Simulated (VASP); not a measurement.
What PBE and r²SCAN cost for HgZn

The system is a crystal of composition HgZn. A run at the r²SCAN level (2 atoms, 18×18×18 k mesh) needed 6.2 min in VASP, with 1 MPI rank on an Intel Xeon. Every run below took under ten minutes.

Cell: 2 atoms, space group Fm-3m, edges of 3.995 Å, angles of 60°, 22.55 Å³ per atom. Single points, computed with VASP 6.6.1. Settings: an 18×18×18 k mesh; no spin polarisation. Each one ran with 1 MPI rank on an Intel Xeon.

Method  Basis                 Gap (eV)  Pressure (GPa)  Wall time
PBE     PAW (Hg, Zn), 500 eV  none      0.2             2.0 min
r²SCAN  PAW (Hg, Zn), 550 eV  none      −2.2            6.2 min

No cost ratio is given, since the runs differ in settings. The time of r²SCAN includes a first step with PBE, which took 91 s.

Each step of the r²SCAN run was launched with:
    mpirun -np 1 vasp_std > vasp.out

Each time is the wall time of a single run on a shared host, where other jobs can slow it. The results hold for the settings shown, and need not be converged.
